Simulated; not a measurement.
# CuAlGeH3F: results and run times by method

CuAlGeH3F has 7 atoms, and is taken here as neutral and with spin multiplicity 1. A run at the r²SCAN-D4/def2-SVP level (110 basis functions) needed 2.1 s, on 2 threads of an Intel Xeon Platinum 8488C (Sapphire Rapids).

Neighbour distances include: Cu–Ge 2.48 Å, Al–Ge 2.64 Å, Cu–Al 2.43 Å, Ge–F 1.85 Å. Single points, computed with an electronic-structure code. Each run used 2 threads of an Intel Xeon Platinum 8488C (Sapphire Rapids).

| Method | Basis | Energy (hartree) | HOMO–LUMO gap (eV) | Wall time | Notes |
| --- | --- | --- | --- | --- | --- |
| r²SCAN-D4 | def2-SVP (110 functions) | −4060.87131 | 3.04 | 2.1 s | no search from other starts |
| HF | STO-3G (53 functions) | −4010.70214 | – | 6.0 s |  |

No ratio is drawn from the two times, since the runs differ in settings.

The r²SCAN-D4/def2-SVP run was launched with `dft run input.yaml --threads 2 --pin off --max-ram 4350MiB --events-out events.jsonl --progress --plain --runs-dir runs`.

Each time is the wall time of a single run on a host shared with other jobs, which makes it rough. The program was a development build of December 2026, and later builds may differ in speed. Unless noted, its times include a search for a lower state from other starts. Results belong to these settings; their convergence is not shown here.
